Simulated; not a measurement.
# What PBE and CCSD(T) cost for CH4BFSi

CH4BFSi has 8 atoms, and is taken here as neutral and with spin multiplicity 1. A run at the CCSD(T)/def2-TZVPP level (191 basis functions) needed 59 s, on 2 threads of an Arm Neoverse V1. Every run below took under a minute.

Neighbour distances include: Si–C 2.05 Å, B–Si 1.89 Å, B–F 1.33 Å, B–C 1.47 Å. No bond of normal length joins CH2BFSi and H2, which come within 2.67 Å. Single points, computed with an electronic-structure code. Settings: def2-TZVPP (191 functions). Each run used 2 threads of an Arm Neoverse V1.

| Method | Energy (hartree) | Correlation energy (hartree) | HOMO–LUMO gap (eV) | Wall time | Notes |
| --- | --- | --- | --- | --- | --- |
| PBE-D4 | −454.36521 | – | – | 2.0 s |  |
| r²SCAN-D4 | −454.58636 | – | – | 4.2 s |  |
| B3LYP-D4 | −454.73644 | – | – | 3.1 s |  |
| PBE0-D4 | −454.39648 | – | 4.11 | 2.9 s |  |
| ωB97M-V | −454.61784 | – | – | 11 s |  |
| CCSD(T) | −453.94260 | −0.70605 | – | 59 s | 8 frozen orbitals |

On like hardware and at like settings, r²SCAN-D4 took about 2.1 times as long as PBE-D4, ωB97M-V about 5.5 times and CCSD(T) about 29 times.

The CCSD(T) run was launched with `dft run in.yaml --threads 2 --pin off --events-out ev --progress --plain --max-ram 4352MiB`.

Each time is the wall time of a single run on a shared host, where other jobs can slow it. The program was a development build of December 2026, and later builds may differ in speed. Unless noted, its times include a search for a lower state from other starts. The results hold for the settings shown, and need not be converged.
